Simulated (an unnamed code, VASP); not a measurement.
# Timings for AgSbTe2: HSE06 and more

The system is a crystal of composition AgSbTe2. A run at the HSE06 level (4 atoms, 4×4×2 k mesh) needed 30 s in the unnamed code, on 4 threads of an Arm Neoverse V1.

Cell: 4 atoms, space group P4/mmm, edges of 4.257, 4.257 and 6.241 Å, angles of 90°, 28.27 Å³ per atom. Single points with forces and stress, run with the unnamed code. Settings: no spin polarisation. Hardware for each run: 4 threads of an Arm Neoverse V1.
- r²SCAN (plane waves to 500 eV with PAW; 4×4×4 mesh; also fields on a grid): 4.2 s; no gap, pressure −0.4 GPa
- HSE06 (plane waves to 420 eV with PAW; 4×4×2 mesh): 30 s; no gap, pressure −1.2 GPa

No cost ratio is given, since the runs differ in settings.

Another cell: 4 atoms, space group P4/mmm, edges of 4.290, 4.290 and 6.067 Å, angles of 90°, 27.91 Å³ per atom. Single point with forces and stress, run with VASP 6.6.1. Settings: plane waves to 500 eV with PAW (Ag, Sb, Te); a 4×4×4 k mesh; no spin polarisation. PBE result: no gap, pressure 1.1 GPa.

The HSE06 run was launched with `dft run input.yaml --threads 4 --pin off --max-ram 3686MiB --backend cpu --events-out ev --progress --plain --runs-dir out`.

Times are wall-clock times, each measured once on a shared host, where other jobs can slow it. The times of the unnamed code are those of a development build of December 2026. The 4×4×2 mesh is coarse, and a denser one would cost more. Results belong to these settings; their convergence is not shown here.
